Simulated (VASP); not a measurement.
# How long does HSE06 take for AcTe?

The system is a crystal of composition AcTe. A run at the HSE06 level (2 atoms, 6×6×6 k mesh) needed 37 min in VASP, with 1 MPI rank on an Intel Xeon.

Cell: 2 atoms, space group Fm-3m, edges of 4.733 Å, angles of 60°, 37.49 Å³ per atom. Single points, computed with VASP 6.6.1. Settings: no spin polarisation.

| Method | Basis | k mesh | Gap (eV) | Pressure (GPa) | Wall time | Hardware |
| --- | --- | --- | --- | --- | --- | --- |
| PBE | PAW (Ac, Te), 500 eV | 10×10×10 | none | 0.0 | 42 s | 1 MPI rank, AMD EPYC (Zen 5) |
| r²SCAN | PAW (Ac, Te), 800 eV | 10×10×10 | none | 0.2 | 7.3 min | 1 MPI rank, Intel Xeon |
| HSE06 | PAW (Ac, Te), 400 eV | 6×6×6 | none | −0.9 | 37 min | 1 MPI rank, Intel Xeon |

No ratio to PBE is drawn for r²SCAN or HSE06, since the runs differ in hardware and settings. The times of r²SCAN and HSE06 include a first step with PBE, which took 95 s and 11 s.

Each step of the HSE06 run was launched with `mpirun -np 1 vasp_std > vasp.out`.

Times are wall-clock times, each measured once on a host shared with other jobs, which makes it rough. Results belong to these settings; their convergence is not shown here.
